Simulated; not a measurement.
# What HF and r²SCAN cost for CH7AlCaGe

CH7AlCaGe has 11 atoms, and is taken here as neutral and with spin multiplicity 1. A run at the r²SCAN-D4/def2-SVP level (123 basis functions) needed 3.6 s, on 2 threads of an Arm Neoverse V2. Every run below took under ten seconds.

Neighbour distances include: Ca–Ge 2.79 Å, Ge–C 1.92 Å, Ca–Al 2.82 Å, Al–C 2.06 Å. Single points, run with an electronic-structure code. Each one ran with 2 threads of an Arm Neoverse V2.

| Method | Basis | Energy (hartree) | Wall time | Notes |
| --- | --- | --- | --- | --- |
| r²SCAN-D4 | def2-SVP (123 functions) | −3038.72402 | 3.6 s | no search from other starts |
| HF | STO-3G (52 functions) | −3002.03032 | 0.30 s |  |

No ratio is drawn from the two times, since the runs differ in settings.

The r²SCAN-D4/def2-SVP run was launched with `dft run input.yaml --threads 2 --pin off --max-ram 4350MiB --events-out events.jsonl --progress --plain --runs-dir runs`.

Times are wall-clock times, each measured once on a shared host, where other jobs can slow it. The program was a development build of December 2026, and later builds may differ in speed. Unless noted, its times include a search for a lower state from other starts. Results belong to these settings; their convergence is not shown here.
